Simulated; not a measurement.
# How long does CCSD(T) take for C4H7Li?

C4H7Li has 12 atoms, and is taken here as neutral and with spin multiplicity 1. A run at the CCSD(T)/def2-SVP level (100 basis functions) needed 7.5 s, on 2 threads of an Arm Neoverse V2.

Neighbour distances: C–C 1.40 to 1.51 Å, Li–C 2.02 to 2.36 Å, C–H 1.09 to 1.13 Å, Li–H 1.96 Å. Single points, computed with an electronic-structure code. Each one ran with 2 threads of an Arm Neoverse V2.
- PBE0 (def2-TZVPD, 228 functions; also forces): 7.2 s; energy −163.97470 hartree, HOMO–LUMO gap 3.87 eV, dipole 3.48 D
- MP2 (def2-TZVPP, 241 functions; 4 frozen orbitals): 4.8 s; energy −163.74775 hartree, correlation energy −0.73468 hartree
- CCSD(T) (def2-SVP, 100 functions; 4 frozen orbitals): 7.5 s; energy −163.48190 hartree, correlation energy −0.64543 hartree

No ratio to PBE0/def2-TZVPD is drawn for MP2/def2-TZVPP or CCSD(T)/def2-SVP, since the runs differ in settings.

The CCSD(T)/def2-SVP run was launched with `dft run input.yaml --threads 2 --pin off --max-ram 4350MiB --events-out events.jsonl --progress --plain --runs-dir runs`.

Times are wall-clock times, each measured once on a shared host, where other jobs can slow it. The program was a development build of December 2026, and later builds may differ in speed. Unless noted, its times include a search for a lower state from other starts. Results belong to these settings; their convergence is not shown here.
